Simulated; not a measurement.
# What PBE and r²SCAN cost for LiIr

The system is a crystal of composition LiIr. A relaxation of cell and atoms at the r²SCAN level (2 atoms, 24×24×14 k mesh) finished in 2.6 min, on 1 thread of an Arm Neoverse V1. Every run below took under five minutes.

Starting cell: 2 atoms, space group P-6m2, edges of 2.653, 2.653 and 4.355 Å, angles of 90°, 90° and 120°, 13.27 Å³ per atom. Relaxations of cell and atoms, run with an electronic-structure code. Settings: a 24×24×14 k mesh; no spin polarisation. Each one ran with 1 thread of an Arm Neoverse V1.

| Method | Basis | Relaxed volume (Å³/atom) | Gap (eV) | Wall time |
| --- | --- | --- | --- | --- |
| PBE | PAW, 420 eV | 13.54 | none | 72 s |
| r²SCAN | PAW, 500 eV | 13.26 | none | 2.6 min |

No ratio is drawn from the two times, since the runs differ in settings.

The r²SCAN run was launched with `dft run input.yaml --threads 1 --pin off --max-ram 2560MiB --backend cpu --events-out ev --progress --plain --runs-dir out`.

Each time is the wall time of a single run on a host shared with other jobs, which makes it rough. The times of the program are those of a development build of December 2026. The results hold for the settings shown, and need not be converged.
